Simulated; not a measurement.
How long does r²SCAN take for CrPO4F?

The system is a periodic cell of composition CrPO4F. A run at the r²SCAN level (14 atoms, 7×7×5 k mesh) finished in 4.2 min, on 1 thread of an Intel Xeon Platinum 8375C (Ice Lake). Every run below took under five minutes.

Cell: 14 atoms, space group P-1, edges of 5.152, 5.164 and 7.295 Å, angles of 107.2°, 109.2° and 96.4°, 12.16 Å³ per atom. Single points with forces, stress, populations and field gradients, run with an electronic-structure code. Settings: a 7×7×5 k mesh; no spin polarisation. Each one ran with 1 thread of an Intel Xeon Platinum 8375C (Ice Lake).

Method  Basis        Gap (eV)  Pressure (GPa)  Largest force (eV/Å)  Wall time
PBE     PAW, 420 eV  none      −3.7            1.059                 2.6 min
r²SCAN  PAW, 500 eV  none      −9.6            0.876                 4.2 min

No ratio is drawn from the two times, since the runs differ in settings. The forces show that the atoms are well away from equilibrium.

The r²SCAN run was launched with:
    dft run input.yaml --threads 1 --pin off --max-ram 2560MiB --backend cpu --events-out ev --progress --plain --runs-dir out

Each time is the wall time of a single run on a host shared with other jobs, which makes it rough. The times of the program are those of a development build of December 2026. The results hold for the settings shown, and need not be converged.
